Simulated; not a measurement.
ZnSiNH2Cl: results and run times by method

ZnSiNH2Cl (SMILES Cl[SiH]=[N][ZnH]) has 6 atoms, and is taken here as neutral and with spin multiplicity 1. A run at the r²SCAN-D4/def2-SVP level (91 basis functions) took 2.0 s, on 2 threads of an Arm Neoverse V2.

Neighbour distances include: Zn–N 1.82 Å, Si–Cl 2.02 Å, Si–N 1.60 Å, Zn–H 1.48 Å. Single points, computed with an electronic-structure code. Each one ran with 2 threads of an Arm Neoverse V2.

Method     Basis                    Energy (hartree)  HOMO–LUMO gap (eV)  Wall time  Notes
r²SCAN-D4  def2-SVP (91 functions)  −2584.42725       3.91                2.0 s      no search from other starts
HF         STO-3G (43 functions)    −2552.28540       –                   0.48 s

No cost ratio is given, since the runs differ in settings.

The r²SCAN-D4/def2-SVP run was launched with:
    dft run input.yaml --threads 2 --pin off --max-ram 4350MiB --events-out events.jsonl --progress --plain --runs-dir runs

Times are wall-clock times, each measured once on a host shared with other jobs, which makes it rough. The times of the program are those of a development build of December 2026. Unless noted, its times include a search for a lower state from other starts. Results belong to these settings; their convergence is not shown here.
